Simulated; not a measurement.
The cost of calculations on KMg3GaSi3H2O12

The system is a periodic cell of composition KMg3GaSi3H2O12. A run at the r²SCAN level (22 atoms, 5×5×3 k mesh) finished in 2.2 min, on 1 thread of an Intel Xeon 6975P-C (Granite Rapids). Every run below took under five minutes.

Cell: 22 atoms, space group P1, edges of 5.360, 5.367 and 10.586 Å, angles of 80.2°, 85.3° and 60.1°, 11.83 Å³ per atom. Single points with forces, stress, populations and field gradients, run with an electronic-structure code. Settings: a 5×5×3 k mesh; no spin polarisation. Each one ran with 1 thread of an Intel Xeon 6975P-C (Granite Rapids).

Method  Basis        Gap (eV)  Pressure (GPa)  Largest force (eV/Å)  Wall time  Notes
PBE     PAW, 420 eV  4.11      0.0             0.263                 88 s       also fields on a grid
r²SCAN  PAW, 500 eV  4.77      −4.9            0.642                 2.2 min

No cost ratio is given, since the runs differ in settings.

The r²SCAN run was launched with:
    dft run input.yaml --threads 1 --pin off --max-ram 2560MiB --backend cpu --events-out ev --progress --plain --runs-dir out

Each time is the wall time of a single run on a host shared with other jobs, which makes it rough. The program was a development build of December 2026, and later builds may differ in speed. Gaps are read on the k mesh, which can miss the band edges. Results belong to these settings; their convergence is not shown here.
